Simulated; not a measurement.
# C6H10FO at 2 levels of theory: results, times and hardware

C6H10FO (SMILES CC(C)(C)C(F)C#[O+]) has 18 atoms, and is taken here with a charge of +1 and with spin multiplicity 1. A run at the r²SCAN-D4/def2-SVP level (162 basis functions) took 2.1 s, on 4 threads of an Arm Neoverse V1. Every run below took under ten seconds.

Neighbour distances: C–F 1.36 Å, C–O 1.12 Å, C–C 1.40 to 1.64 Å, C–H 1.09 to 1.11 Å. Single points, computed with an electronic-structure code. Each run used 4 threads of an Arm Neoverse V1.
- r²SCAN-D4 (def2-SVP, 162 functions; no search from other starts): 2.1 s; energy −408.87162 hartree
- HF (STO-3G, 50 functions): 0.26 s; energy −401.89393 hartree

No ratio is drawn from the two times, since the runs differ in settings.

The r²SCAN-D4/def2-SVP run was launched with `dft run input.yaml --threads 4 --pin off --max-ram 7830MiB --events-out events.jsonl --progress --plain --runs-dir runs`.

Each time is the wall time of a single run on a shared host, where other jobs can slow it. The program was a development build of December 2026, and later builds may differ in speed. Unless noted, its times include a search for a lower state from other starts. The results hold for the settings shown, and need not be converged.
